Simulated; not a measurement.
Timings for CH4Cl2SSi: PBE, CCSD(T) and more

CH4Cl2SSi (SMILES S[SiH](Cl)CCl) has 9 atoms, and is taken here as neutral and with spin multiplicity 1. A run at the CCSD(T)/def2-TZVPP level (255 basis functions) finished in 2.2 min, on 4 threads of an Arm Neoverse V1.

Neighbour distances include: Si–Cl 2.05 Å, Si–S 2.12 Å, C–Cl 1.79 Å, Si–C 1.87 Å. Single points, computed with an electronic-structure code. Each one ran with 4 threads of an Arm Neoverse V1.

Method     Basis                       Energy (hartree)  Correlation energy (hartree)  HOMO–LUMO gap (eV)  Dipole (D)  Wall time  Notes
PBE-D4     def2-TZVPP (255 functions)  −1648.01222       –                             5.27                1.03        2.8 s      also forces
r²SCAN-D4  def2-TZVPP (255 functions)  −1648.62118       –                             5.87                1.04        5.5 s      also forces
B3LYP-D4   def2-TZVPP (255 functions)  −1648.83922       –                             7.08                1.01        6.0 s      also forces
PBE0-D4    def2-TZVPP (255 functions)  −1648.15413       –                             7.53                –           3.9 s
ωB97X-V    def2-TZVPP (255 functions)  −1648.50395       –                             12.12               –           9.0 s
B2PLYP     def2-TZVPP (255 functions)  −1648.20928       –                             –                   –           6.0 s      21 frozen orbitals
MP2        def2-QZVPP (457 functions)  −1646.78899       −0.92445                      –                   –           21 s       21 frozen orbitals
CCSD(T)    def2-TZVPP (255 functions)  −1646.77223       −0.95519                      –                   –           2.2 min    21 frozen orbitals

On like hardware and at like settings, r²SCAN-D4/def2-TZVPP took about 2.0 times as long as PBE-D4/def2-TZVPP, and B3LYP-D4/def2-TZVPP about 2.1 times. No ratio to PBE-D4/def2-TZVPP is drawn for the other higher levels, since the runs differ in settings.

The CCSD(T)/def2-TZVPP run was launched with:
    dft run in.yaml --threads 4 --pin off --events-out ev --progress --plain --max-ram 10444MiB

Times are wall-clock times, each measured once on a host shared with other jobs, which makes it rough. The program was a development build of December 2026, and later builds may differ in speed. Unless noted, its times include a search for a lower state from other starts. The results hold for the settings shown, and need not be converged.
